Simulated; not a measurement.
# The cost of calculations on HfHO

HfHO has 3 atoms, and is taken here with a charge of +1 and with spin multiplicity 7, which need not be its ground state. A run at the CCSD(T)/def2-QZVPP level (168 basis functions) needed 40 s, on one NVIDIA H100 GPU and 2 threads of an AMD EPYC 7R13 (Zen 3). Every run below took under five minutes.

Neighbour distances: Hf–O 2.64 Å, O–H 0.99 Å. Single points, run with an electronic-structure code. Settings: unrestricted; core potential.

| Method | Basis | Energy (hartree) | Correlation energy (hartree) | Wall time | Hardware | Notes |
| --- | --- | --- | --- | --- | --- | --- |
| LDA | def2-SVP (51 functions) | −122.29880 | – | 6.5 s | 1 thread, Intel Xeon at 2.6 GHz |  |
| PBE | def2-SVP (51 functions) | −122.94272 | – | 14 s | 1 thread, Intel Xeon at 2.6 GHz |  |
| r²SCAN | def2-SVP (51 functions) | −123.00211 | – | 37 s | 1 thread, Intel Xeon at 2.6 GHz |  |
| HF | def2-SVP (51 functions) | −122.23367 | – | 2.7 s | 1 thread, Intel Xeon at 2.6 GHz |  |
| B3LYP | def2-SVP (51 functions) | −123.01759 | – | 6.0 s | 1 thread, Intel Xeon at 2.6 GHz |  |
| PBE0 | def2-SVP (51 functions) | −122.91918 | – | 6.5 s | 1 thread, Intel Xeon at 2.6 GHz |  |
| ωB97M-V | def2-SVP (51 functions) | −122.89070 | – | 28 s | 1 thread, Intel Xeon at 2.6 GHz |  |
| B2PLYP | def2-SVP (51 functions) | −122.76287 | – | 10 s | 1 thread, Intel Xeon at 2.6 GHz | 5 frozen orbitals |
| MP2 | def2-SVP (51 functions) | −122.47013 | −0.23647 | 4.8 s | 1 thread, Intel Xeon at 2.6 GHz | no frozen orbitals; also forces |
| RPA@PBE | def2-SVP (51 functions) | −122.51072 | −0.29472 | 20 s | 1 thread, Intel Xeon at 2.6 GHz | 5 frozen orbitals |
| CCSD | def2-SVP (51 functions) | −122.38632 | −0.15265 | 44 s | 1 thread, Intel Xeon at 2.6 GHz | 5 frozen orbitals |
| CCSD(T) | def2-SVP (51 functions) | −122.38851 | −0.15484 | 44 s | 1 thread, Intel Xeon at 2.6 GHz | 5 frozen orbitals |
| CCSD(T) | def2-QZVPP (168 functions) | −122.57440 | −0.21732 | 40 s | 1 × NVIDIA H100 + 2 threads, AMD EPYC 7R13 (Zen 3) | 5 frozen orbitals |
| CCSDT(Q) | def2-SVP (51 functions) | −122.38916 | −0.15549 | 1.9 min | 1 thread, Intel Xeon at 2.6 GHz | 5 frozen orbitals |

No ratio to PBE/def2-SVP is drawn for the higher levels, because of different hardware or settings or searches for a lower state. CCSDT(Q)/def2-SVP lies 0.65 millihartree below CCSD(T)/def2-SVP.

The CCSD(T)/def2-QZVPP run was launched with `dft run in.yaml --threads 2 --pin off --events-out ev --progress --plain --max-ram 16896MiB --backend cuda --devices 0, --max-vram 18GiB`.

Each time is the wall time of a single run on a host shared with other jobs, which makes it rough. Other jobs may have used the GPU too. The times of the program are those of a development build of December 2026. Unless noted, its times include a search for a lower state from other starts. Results belong to these settings; their convergence is not shown here.
